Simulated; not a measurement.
# How long does r²SCAN take for Li2BeGeTe4?

The system is a crystal of composition Li2BeGeTe4. A run at the r²SCAN level (8 atoms, 6×6×6 k mesh) took 68 s, on 2 threads of an Arm Neoverse N1.

Cell: 8 atoms, space group I-42m, edges of 7.702 Å, angles of 135.4°, 135.4° and 64.9°, 27.77 Å³ per atom. Single points with forces and stress, computed with an electronic-structure code. Settings: a 6×6×6 k mesh; no spin polarisation. Each run used 2 threads of an Arm Neoverse N1.

| Method | Basis | Gap (eV) | Pressure (GPa) | Largest force (eV/Å) | Wall time | Notes |
| --- | --- | --- | --- | --- | --- | --- |
| PBE | PAW, 420 eV | 0.22 | 0.7 | 0.202 | 38 s | also bands on a path |
| r²SCAN | PAW, 500 eV | 0.47 | 0.0 | 0.001 | 68 s |  |

No ratio is drawn from the two times, since the runs differ in settings.

Starting cell: 8 atoms, space group I-42m, edges of 7.628 Å, angles of 135.4°, 135.4° and 64.9°, 26.97 Å³ per atom. Relaxation of cell and atoms, computed with an electronic-structure code. Settings: plane waves to 500 eV with PAW; a 6×6×6 k mesh; no spin polarisation. r²SCAN+rVV10 took 3.3 min on 4 threads of an Intel Xeon at 2.5 GHz (Skylake/Cascade Lake). Result: relaxed volume 27.28 Å³/atom, gap 0.47 eV.

The r²SCAN run was launched with `dft run input.yaml --threads 2 --pin off --max-ram 3686MiB --backend cpu --events-out ev --progress --plain --runs-dir out`.

Times are wall-clock times, each measured once on a host shared with other jobs, which makes it rough. The program was a development build of December 2026, and later builds may differ in speed. Gaps are read on the k mesh, which can miss the band edges. The results hold for the settings shown, and need not be converged.
